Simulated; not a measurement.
Hf32O64: results and run times by method

The system is a supercell of composition Hf32O64. A run at the HSE06 level (96 atoms, 1×1×1 shifted k mesh) needed 96 s, on one NVIDIA H100 GPU and 4 threads of an AMD EPYC 7R13 (Zen 3). Every run below took under five minutes.

Cell: 96 atoms, edges of 10.457, 10.035 and 10.083 Å, angles of 90°, 11.02 Å³ per atom. Single point with forces, populations and analysis of states, run with an electronic-structure code. Settings: plane waves to 420 eV with PAW; a 1×1×1 shifted k mesh; no spin polarisation; symmetry off. HSE06 took 96 s on one NVIDIA H100 GPU and 4 threads of an AMD EPYC 7R13 (Zen 3). Result: gap 4.52 eV, largest force 0.201 eV/Å.

Another structure of this composition, at the start: 96 atoms, edges of 10.192, 10.353 and 10.541 Å, angles of 90°, 99.6° and 90°, 11.42 Å³ per atom. Relaxation of the atoms, computed with an electronic-structure code. Further output: populations. Settings: plane waves to 420 eV with PAW; a 1×1×1 shifted k mesh; no spin polarisation; symmetry off. PBEsol took 2.3 min on one NVIDIA H100 GPU and 4 threads of an AMD EPYC 7R13 (Zen 3). Result: gap 0.42 eV.

The HSE06 run was launched with:
    dft run in.yaml --threads 4 --pin off --max-ram 42750MiB --runs-dir r --events-out ev --progress --plain --backend cuda --devices 0, --max-vram 37GiB

Times are wall-clock times, each measured once on a shared host, where other jobs can slow it. Other jobs may have used the GPU too. The times of the program are those of a development build of December 2026. Gaps lie between the cell's highest filled and lowest empty level on the k mesh. Results belong to these settings; their convergence is not shown here.
